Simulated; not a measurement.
# RhN2: results and run times by method

The system is a crystal of composition RhN2. A relaxation of cell and atoms at the r²SCAN level (12 atoms, 4×4×4 k mesh) finished in 13 min, on 1 thread of a virtual AMD Turin (Zen 5).

Starting cell: 12 atoms, space group P2_1/c, edges of 4.935, 4.916 and 4.948 Å, angles of 90°, 108.4° and 90°, 9.49 Å³ per atom. Relaxations of cell and atoms, computed with an electronic-structure code.

| Method | Basis | k mesh | Relaxed volume (Å³/atom) | Gap (eV) | Wall time | Hardware | Notes |
| --- | --- | --- | --- | --- | --- | --- | --- |
| PBE | PAW, 420 eV | 8×8×8 | 9.33 | none | 4.2 min | 4 threads, Intel Xeon Platinum 8259CL (Cascade Lake) | no spin polarisation |
| r²SCAN | PAW, 500 eV | 4×4×4 | 9.18 | none | 13 min | 1 thread, virtual AMD Turin (Zen 5) | spin-polarised; also populations |

No cost ratio is given, since the runs differ in hardware and settings.

The r²SCAN run was launched with `dft run input.yaml --threads 1 --pin off --max-ram 3072MiB --backend cpu --events-out ev --progress --plain --runs-dir out`.

Times are wall-clock times, each measured once on a shared host, where other jobs can slow it. The program was a development build of December 2026, and later builds may differ in speed. Some runs may not have reached the lowest state. Results belong to these settings; their convergence is not shown here.
